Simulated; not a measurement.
# Timings for C5H3FO3: r²SCAN, CCSD(T) and more

C5H3FO3 (SMILES CC1=C(F)C(=O)OC1=O) has 12 atoms, and is taken here as neutral and with spin multiplicity 1. A run at the CCSD(T)/def2-SVP level (141 basis functions) needed 35 s, on 4 threads of an Arm Neoverse V2.

Neighbour distances: C–F 1.30 Å, C–O 1.19 to 1.38 Å, C–C 1.34 to 1.49 Å, C–H 1.10 Å. Single points, computed with an electronic-structure code. Each one ran with 4 threads of an Arm Neoverse V2.
- MP2 (def2-TZVPP, 321 functions; 9 frozen orbitals): 8.7 s; energy −517.02433 hartree, correlation energy −1.69663 hartree
- CCSD(T) (def2-SVP, 141 functions; 9 frozen orbitals): 35 s; energy −516.14318 hartree, correlation energy −1.43261 hartree

No cost ratio is given, since the runs differ in settings.

Another geometry was used too. Neighbour distances: C–F 1.32 Å, C–O 1.19 to 1.38 Å, C–C 1.34 to 1.49 Å, C–H 1.09 Å. Single point, run with an electronic-structure code. Settings: def2-SVP (141 functions); no search from other starts. r²SCAN-D4 took 1.7 s on 4 threads of an Arm Neoverse V2. Result: energy −517.20790 hartree.

The CCSD(T)/def2-SVP run was launched with `dft run input.yaml --threads 4 --pin off --max-ram 7830MiB --events-out events.jsonl --progress --plain --runs-dir runs`.

Each time is the wall time of a single run on a host shared with other jobs, which makes it rough. The times of the program are those of a development build of December 2026. Unless noted, its times include a search for a lower state from other starts. The results hold for the settings shown, and need not be converged.
